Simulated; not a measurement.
# La3Se4Br at 2 levels of theory: results, times and hardware

The system is a crystal of composition La3Se4Br. A run at the r²SCAN level (8 atoms, 4×4×4 k mesh) took 26 s, on 1 thread of an Intel Xeon Platinum 8375C (Ice Lake). Every run below took under a minute.

Starting cell: 8 atoms, space group P-43m, edges of 6.280 Å, angles of 90°, 30.95 Å³ per atom. Relaxation of cell and atoms, computed with an electronic-structure code. Settings: plane waves to 420 eV with PAW; a 2×2×2 k mesh; no spin polarisation. PBE took 22 s on 1 thread of an Intel Xeon Platinum 8375C (Ice Lake). Result: relaxed volume 41.78 Å³/atom, gap 1.26 eV.

Another cell: 8 atoms, space group P-43m, edges of 6.467 Å, angles of 90°, 33.80 Å³ per atom. Single point with forces and stress, run with an electronic-structure code. Settings: plane waves to 500 eV with PAW; a 4×4×4 k mesh; no spin polarisation. r²SCAN took 26 s on 1 thread of an Intel Xeon Platinum 8375C (Ice Lake). Result: gap 2.16 eV, pressure −0.2 GPa, largest force 0.011 eV/Å.

The r²SCAN run was launched with `dft run input.yaml --threads 1 --pin off --max-ram 2560MiB --backend cpu --events-out ev --progress --plain --runs-dir out`.

Times are wall-clock times, each measured once on a host shared with other jobs, which makes it rough. The times of the program are those of a development build of December 2026. Gaps are read on the k mesh, which can miss the band edges. Results belong to these settings; their convergence is not shown here.
